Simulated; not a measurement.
# CH2F2GeO at 2 levels of theory: results, times and hardware

CH2F2GeO (SMILES F[CH]1[OH+][Ge-]1[F]) has 7 atoms, and is taken here as neutral and with spin multiplicity 1. A run at the r²SCAN-D4/def2-SVP level (98 basis functions) took 3.3 s, on 1 thread of an Arm Neoverse V1. Every run below took under ten seconds.

Neighbour distances include: Ge–F 1.82 Å, Ge–O 2.25 Å, Ge–C 2.07 Å, C–F 1.37 Å. Single points, computed with an electronic-structure code. Hardware for each run: 1 thread of an Arm Neoverse V1.

| Method | Basis | Energy (hartree) | Wall time | Notes |
| --- | --- | --- | --- | --- |
| r²SCAN-D4 | def2-SVP (98 functions) | −2390.56511 | 3.3 s | no search from other starts |
| HF | STO-3G (40 functions) | −2360.18672 | 0.34 s |  |

No ratio is drawn from the two times, since the runs differ in settings.

The r²SCAN-D4/def2-SVP run was launched with `dft run input.yaml --threads 1 --pin off --max-ram 2610MiB --events-out events.jsonl --progress --plain --runs-dir runs`.

Each time is the wall time of a single run on a shared host, where other jobs can slow it. The times of the program are those of a development build of December 2026. Unless noted, its times include a search for a lower state from other starts. Results belong to these settings; their convergence is not shown here.
